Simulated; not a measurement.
# The cost of calculations on GeNH5F2

GeNH5F2 has 9 atoms, and is taken here as neutral and with spin multiplicity 1. A geometry optimisation at the B3LYP/def2-SVP level (99 basis functions) needed 23 s, on 2 threads of an Arm Neoverse V1. Every run below took under a minute.

Neighbour distances at the start: Ge–F 1.74 Å, Ge–H 1.53 to 1.54 Å, N–H 1.02 to 1.04 Å. No bond of normal length joins GeH2F2 and NH3, which come within 1.87 Å. Geometry optimisation, run with an electronic-structure code. Settings: def2-SVP (99 functions). B3LYP took 23 s on 2 threads of an Arm Neoverse V1. Result: energy −2334.09233 hartree, dipole 2.53 D.

Neighbour distances at the start: Ge–F 1.77 Å, Ge–H 1.54 to 1.55 Å, N–H 1.02 to 1.04 Å. No bond of normal length joins GeH2F2 and NH3, which come within 1.87 Å. Geometry optimisation, computed with an electronic-structure code. Settings: def2-mTZVP (108 functions). BLYP took 19 s on 4 threads of an Intel Xeon 6975P-C (Granite Rapids). Result: energy −2334.63160 hartree, dipole 4.71 D.

The B3LYP/def2-SVP run was launched with `dft run input.yaml --threads 2 --pin off --max-ram 3072MiB --backend cpu --events-out ev --progress --plain --runs-dir out`.

Times are wall-clock times, each measured once on a shared host, where other jobs can slow it. The times of the program are those of a development build of December 2026. Unless noted, its times include a search for a lower state from other starts. The results hold for the settings shown, and need not be converged.
